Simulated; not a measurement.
# What HF and r²SCAN cost for GeSi2H4F

GeSi2H4F (SMILES [F][Ge][SiH2][SiH2+]) has 8 atoms, and is taken here with a charge of +1 and with spin multiplicity 1. A run at the r²SCAN-D4/def2-SVP level (102 basis functions) needed 0.98 s, on 2 threads of an Intel Xeon 6975P-C (Granite Rapids).

Neighbour distances: Ge–Si 2.57 Å, Ge–F 1.82 Å, Si–Si 2.38 Å, Si–H 1.47 to 1.49 Å. Single points, run with an electronic-structure code. Each run used 2 threads of an Intel Xeon 6975P-C (Granite Rapids).
- r²SCAN-D4 (def2-SVP, 102 functions; no search from other starts): 0.98 s; energy −2757.30439 hartree, HOMO–LUMO gap 1.95 eV
- HF (STO-3G, 45 functions): 0.16 s; energy −2723.10181 hartree

No cost ratio is given, since the runs differ in settings.

The r²SCAN-D4/def2-SVP run was launched with `dft run input.yaml --threads 2 --pin off --max-ram 4350MiB --events-out events.jsonl --progress --plain --runs-dir runs`.

Times are wall-clock times, each measured once on a host shared with other jobs, which makes it rough. The program was a development build of December 2026, and later builds may differ in speed. Unless noted, its times include a search for a lower state from other starts. Results belong to these settings; their convergence is not shown here.
